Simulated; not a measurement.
# How long does r²SCAN take for Ta18SiN18?

The system is a supercell of composition Ta18SiN18. A run at the r²SCAN level (37 atoms, 2×2×3 k mesh) needed 23 s, on 8 threads of an Arm Neoverse V2. Every run below took under a minute.

Cell: 37 atoms, edges of 8.969, 8.969 and 5.792 Å, angles of 90°, 90° and 120°, 10.91 Å³ per atom. Single points with forces, computed with an electronic-structure code. Settings: no spin polarisation. Each run used 8 threads of an Arm Neoverse V2.
- LDA (plane waves to 420 eV with PAW (an earlier set); 2×2×3 mesh): 12 s; no gap, largest force 0.096 eV/Å
- PBEsol (plane waves to 420 eV with PAW (an earlier set); 3×3×4 mesh): 32 s; no gap, largest force 0.509 eV/Å
- r²SCAN (plane waves to 500 eV with PAW (an earlier set); 2×2×3 mesh): 23 s; no gap, largest force 0.334 eV/Å

No ratio to LDA is drawn for r²SCAN, since the runs differ in settings.

The r²SCAN run was launched with `dft run input.yaml --threads 8 --pin off --max-ram 19783MiB --backend cpu --events-out ev --progress --plain --runs-dir out`.

Each time is the wall time of a single run on a shared host, where other jobs can slow it. The program was a development build of December 2026, and later builds may differ in speed. The results hold for the settings shown, and need not be converged.
